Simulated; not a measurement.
# Timings for Mg4GeSi: PBEsol and HSE06

The system is a periodic cell of composition Mg4GeSi. A run at the HSE06 level (96 atoms, 1×1×1 shifted k mesh) took 50 s, on one NVIDIA GB200 GPU and 8 threads of an Arm Neoverse V2. Every run below took under a minute.

Cell: 96 atoms, space group Pm, edges of 12.687 Å, angles of 90°, 21.27 Å³ per atom. Single point with forces, populations and analysis of states, computed with an electronic-structure code. Settings: plane waves to 420 eV with PAW; a 1×1×1 shifted k mesh; no spin polarisation; symmetry off. HSE06 took 50 s on one NVIDIA GB200 GPU and 8 threads of an Arm Neoverse V2. Result: gap 1.03 eV, largest force 0.022 eV/Å.

Starting cell: 96 atoms, edges of 12.688 Å, angles of 90°, 21.28 Å³ per atom. Relaxation of the atoms and part of the cell, computed with an electronic-structure code. Further output: populations. Settings: plane waves to 420 eV with PAW; a 1×1×1 shifted k mesh; no spin polarisation; symmetry off. PBEsol took 5.3 s on one NVIDIA GB200 GPU and 8 threads of an Arm Neoverse V2. Result: relaxed volume 21.27 Å³/atom, gap 0.52 eV.

The HSE06 run was launched with `dft run in.yaml --threads 8 --pin off --max-ram 118750MiB --runs-dir r --events-out ev --progress --plain --backend cuda --devices 0, --max-vram 170GiB`.

Times are wall-clock times, each measured once on a host shared with other jobs, which makes it rough. Other jobs may have used the GPU too. The program was a development build of December 2026, and later builds may differ in speed. Gaps are read on the k mesh, which can miss the band edges. Results belong to these settings; their convergence is not shown here.
